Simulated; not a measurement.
# C14H8S2 at 2 levels of theory: results, times and hardware

C14H8S2 (SMILES c1ccc2c(c1)sc1c3ccccc3sc21) has 24 atoms, and is taken here as neutral and with spin multiplicity 3, which need not be its ground state. A run at the PBE0-D4/def2-SVP level (272 basis functions) finished in 27 s, on 4 threads of an Arm Neoverse V1. Every run below took under a minute.

Neighbour distances: C–S 1.75 to 1.76 Å, C–C 1.39 to 1.43 Å, C–H 1.10 Å. Single points, computed with an electronic-structure code. Settings: def2-SVP (272 functions); unrestricted; no search from other starts. Each run used 4 threads of an Arm Neoverse V1.
- PBE-D4 (started from an earlier run): 14 s; energy −1333.01902 hartree
- PBE0-D4: 27 s; energy −1333.11414 hartree

No cost ratio is given, since the runs differ in settings.

The PBE0-D4 run was launched with `dft run in.yaml --threads 4 --pin off --events-out ev --progress --plain --max-ram 6963MiB`.

Each time is the wall time of a single run on a shared host, where other jobs can slow it. The program was a development build of December 2026, and later builds may differ in speed. The results hold for the settings shown, and need not be converged.
